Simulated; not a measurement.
# C8H18GeO3: results and run times by method

C8H18GeO3 has 30 atoms, and is taken here as neutral and with spin multiplicity 3, which need not be its ground state. A run at the PBE0-D4/def2-SVP level (276 basis functions) finished in 18 s, on 4 threads of an Arm Neoverse V2.

Neighbour distances include: Ge–O 1.76 to 1.78 Å, Ge–C 1.92 Å, C–O 1.42 Å, C–C 1.34 to 1.52 Å. Single points, computed with an electronic-structure code. Settings: def2-SVP (276 functions); unrestricted; no search from other starts. Each run used 4 threads of an Arm Neoverse V2.

| Method | Energy (hartree) | Wall time | Notes |
| --- | --- | --- | --- |
| PBE-D4 | −2616.60626 | 11 s | started from an earlier run |
| r²SCAN-D4 | −2617.27718 | 23 s | started from an earlier run |
| PBE0-D4 | −2616.72137 | 18 s |  |

No ratio to PBE-D4 is drawn for r²SCAN-D4 or PBE0-D4, because of different settings or a start from an earlier run.

The PBE0-D4 run was launched with `dft run in.yaml --threads 4 --pin off --events-out ev --progress --plain --max-ram 6963MiB`.

Times are wall-clock times, each measured once on a shared host, where other jobs can slow it. The program was a development build of December 2026, and later builds may differ in speed. Results belong to these settings; their convergence is not shown here.
